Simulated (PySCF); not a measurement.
# C2H6O2Tm at 2 levels of theory: results, times and hardware

C2H6O2Tm has 11 atoms, and is taken here as neutral and with spin multiplicity 1. A run at the r²SCAN level (117 basis functions) took 24 s in PySCF, on 2 threads of an Arm Neoverse V1, building on an earlier run. Every run below took under a minute.

Neighbour distances: Tm–O 2.13 Å, C–O 1.37 Å, C–H 1.11 Å. Single points with forces, run with PySCF 2.14.0. Settings: Tm lcecp-0-SVP with ECP59, O def2-SVP, C def2-SVP, H def2-SVP (117 functions); density fitting; 13 f electrons in the core, outside the multiplicity; started from an earlier run. Each one ran with 2 threads of an Arm Neoverse V1.

| Method | Energy (hartree) | HOMO–LUMO gap (eV) | Dipole (D) | Wall time |
| --- | --- | --- | --- | --- |
| TPSS | −262.67464 | 2.74 | 3.00 | 29 s |
| r²SCAN | −262.51542 | 3.27 | 3.09 | 24 s |

No cost ratio is given, because of a start from an earlier run.

The r²SCAN run was launched with `OMP_NUM_THREADS=2 python run.py`.

Times are wall-clock times, each measured once on a host shared with other jobs, which makes it rough. Results belong to these settings; their convergence is not shown here.
